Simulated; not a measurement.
# How long does r²SCAN take for AcSe3?

The system is a crystal of composition AcSe3. A relaxation at fixed volume at the r²SCAN-D3(BJ)-ATM level (8 atoms, 4×4×4 k mesh) took 18 s, on 8 threads of an Arm Neoverse V2. Every run below took under a minute.

Starting cell: 8 atoms, space group P6_3/mmc, edges of 6.238, 6.238 and 6.184 Å, angles of 90°, 90° and 120°, 26.05 Å³ per atom. Relaxations at fixed volume, run with an electronic-structure code. Settings: plane waves to 600 eV with PAW; a 4×4×4 k mesh; no spin polarisation. Each one ran with 8 threads of an Arm Neoverse V2.

| Method | Gap (eV) | Wall time |
| --- | --- | --- |
| PBE-D3(BJ) | none | 9.0 s |
| r²SCAN-D3(BJ)-ATM | none | 18 s |

No ratio is drawn from the two times, because of possibly different numbers of steps.

The r²SCAN-D3(BJ)-ATM run was launched with `dft run input.yaml --threads 8 --pin off --max-ram 12288MiB --backend cpu --events-out ev --progress --plain --runs-dir out`.

Each time is the wall time of a single run on a shared host, where other jobs can slow it. The program was a development build of December 2026, and later builds may differ in speed. Results belong to these settings; their convergence is not shown here.
